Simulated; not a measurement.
# C3H2Li2 at 2 levels of theory: results, times and hardware

C3H2Li2 has 7 atoms, and is taken here as neutral and with spin multiplicity 1. A run at the r²SCAN-D4/def2-SVP level (70 basis functions) needed 1.2 s, on 1 thread of an Intel Xeon 6975P-C (Granite Rapids).

Neighbour distances: C–C 1.31 Å, Li–C 1.88 to 2.24 Å, C–H 1.09 Å. Single points, computed with an electronic-structure code. Hardware for each run: 1 thread of an Intel Xeon 6975P-C (Granite Rapids).
- r²SCAN-D4 (def2-SVP, 70 functions; no search from other starts): 1.2 s; energy −130.29579 hartree
- HF (STO-3G, 27 functions): 0.12 s; energy −127.90555 hartree

No ratio is drawn from the two times, since the runs differ in settings.

The r²SCAN-D4/def2-SVP run was launched with `dft run input.yaml --threads 1 --pin off --max-ram 2610MiB --events-out events.jsonl --progress --plain --runs-dir runs`.

Each time is the wall time of a single run on a shared host, where other jobs can slow it. The times of the program are those of a development build of December 2026. Unless noted, its times include a search for a lower state from other starts. Results belong to these settings; their convergence is not shown here.
